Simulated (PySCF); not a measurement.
# C12H23OP: results and run times by method

C12H23OP (SMILES O=[PH](C1CCCCC1)C1CCCCC1) has 37 atoms, and is taken here as neutral and with spin multiplicity 1. An NMR calculation at the PBE0/pcSseg-1 level (360 basis functions) took 3.3 min in PySCF, on 1 thread of an Arm Neoverse V1.

Neighbour distances include: P–O 1.50 Å, C–P 1.83 to 1.84 Å, C–C 1.52 to 1.53 Å, P–H 1.43 Å. NMR calculations, computed with PySCF 2.14.0 (with in-house routines). Settings: pcSseg-1 (360 functions); density fitting. Each run used 1 thread of an Arm Neoverse V1.
- KT3: 3.9 min; mean C shielding 152.7 ppm, mean H shielding 29.50 ppm, HOMO–LUMO gap 5.97 eV
- PBE0 (also fields on a grid): 3.3 min; mean C shielding 156.9 ppm, mean H shielding 29.56 ppm, HOMO–LUMO gap 8.15 eV

No cost ratio is given, since the runs differ in settings.

Times are wall-clock times, each measured once on a shared host, where other jobs can slow it. The results hold for the settings shown, and need not be converged.
